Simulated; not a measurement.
# What r²SCAN and CCSD(T) cost for C5H10OSi

C5H10OSi (SMILES C=CC1([SiH3])CCO1) has 17 atoms, and is taken here as neutral and with spin multiplicity 1. A run at the CCSD(T)/def2-SVP level (152 basis functions) needed 98 s, on 2 threads of an Intel Xeon at 2.5 GHz (Skylake/Cascade Lake). Every run below took under five minutes.

Neighbour distances include: Si–C 1.91 Å, C–O 1.43 to 1.44 Å, C–C 1.33 to 1.55 Å, Si–H 1.49 to 1.50 Å. Single points, run with an electronic-structure code. Hardware for each run: 2 threads of an Intel Xeon at 2.5 GHz (Skylake/Cascade Lake).

| Method | Basis | Energy (hartree) | Correlation energy (hartree) | Wall time | Notes |
| --- | --- | --- | --- | --- | --- |
| MP2 | def2-TZVPP (368 functions) | −560.18214 | −1.18696 | 44 s | 11 frozen orbitals |
| CCSD(T) | def2-SVP (152 functions) | −559.66297 | −1.07380 | 98 s | 11 frozen orbitals |

No ratio is drawn from the two times, since the runs differ in settings.

Another geometry was used too. Neighbour distances include: Si–C 1.91 Å, C–O 1.42 to 1.45 Å, C–C 1.32 to 1.54 Å, Si–H 1.46 to 1.47 Å. Single point, computed with an electronic-structure code. Settings: def2-SVP (152 functions); no search from other starts. r²SCAN-D4 took 6.6 s on 2 threads of an Intel Xeon at 2.5 GHz (Skylake/Cascade Lake). Result: energy −560.71012 hartree, HOMO–LUMO gap 5.13 eV.

The CCSD(T)/def2-SVP run was launched with `dft run input.yaml --threads 2 --pin off --max-ram 5220MiB --events-out events.jsonl --progress --plain --runs-dir runs`.

Times are wall-clock times, each measured once on a shared host, where other jobs can slow it. The program was a development build of December 2026, and later builds may differ in speed. Unless noted, its times include a search for a lower state from other starts. Results belong to these settings; their convergence is not shown here.
